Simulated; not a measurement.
# The cost of calculations on Si3ClF

Si3ClF has 5 atoms, and is taken here as neutral and with spin multiplicity 1. A run at the r²SCAN-D4/def2-SVP level (86 basis functions) needed 6.0 s, on 1 thread of an AMD EPYC (Zen 3). Every run below took under ten seconds.

Neighbour distances: Si–Cl 2.50 Å, Si–Si 2.19 to 2.27 Å, Si–F 1.65 Å. Single points, computed with an electronic-structure code. Each one ran with 1 thread of an AMD EPYC (Zen 3).
- r²SCAN-D4 (def2-SVP, 86 functions; no search from other starts): 6.0 s; energy −1427.82621 hartree, HOMO–LUMO gap 0.99 eV
- HF (STO-3G, 41 functions): 1.3 s; energy −1409.29944 hartree

No ratio is drawn from the two times, since the runs differ in settings.

The r²SCAN-D4/def2-SVP run was launched with `dft run input.yaml --threads 1 --pin off --max-ram 2610MiB --events-out events.jsonl --progress --plain --runs-dir runs`.

Each time is the wall time of a single run on a shared host, where other jobs can slow it. The program was a development build of December 2026, and later builds may differ in speed. Unless noted, its times include a search for a lower state from other starts. Results belong to these settings; their convergence is not shown here.
